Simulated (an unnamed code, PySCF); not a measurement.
# C2H9FSi4 at 3 levels of theory: results, times and hardware

C2H9FSi4 (SMILES C#C[SiH2][SiH](F)[SiH2][SiH3]) has 16 atoms, and is taken here as neutral and with spin multiplicity 1.

Neighbour distances include: Si–Si 2.32 Å, Si–F 1.63 Å, Si–C 1.85 Å, C–C 1.20 Å. Single points, run with the unnamed code. Each one ran with 2 threads of an Intel Xeon at 2.7 GHz.

| Method | Basis | Energy (hartree) | Wall time | Notes |
| --- | --- | --- | --- | --- |
| r²SCAN-D4 | def2-SVP (159 functions) | −1338.71402 | 5.1 s | no search from other starts |
| HF | STO-3G (60 functions) | −1320.48741 | 0.61 s |  |

No ratio is drawn from the two times, since the runs differ in settings.

Another geometry was used too. Neighbour distances include: Si–Si 2.31 to 2.32 Å, Si–F 1.63 Å, Si–C 1.85 Å, C–C 1.20 Å. NMR calculation with field gradients, computed with PySCF 2.14.0 (with in-house routines). Settings: pcSseg-1 (192 functions); density fitting; PBE0. Result: mean C shielding 92.1 ppm, mean H shielding 27.81 ppm, HOMO–LUMO gap 6.58 eV.

The r²SCAN-D4/def2-SVP run was launched with `dft run input.yaml --threads 2 --pin off --max-ram 5220MiB --events-out events.jsonl --progress --plain --runs-dir runs`.

Times are wall-clock times, each measured once on a shared host, where other jobs can slow it. The unnamed code was a development build of December 2026, and later builds may differ in speed. Unless noted, its times include a search for a lower state from other starts. Results belong to these settings; their convergence is not shown here.
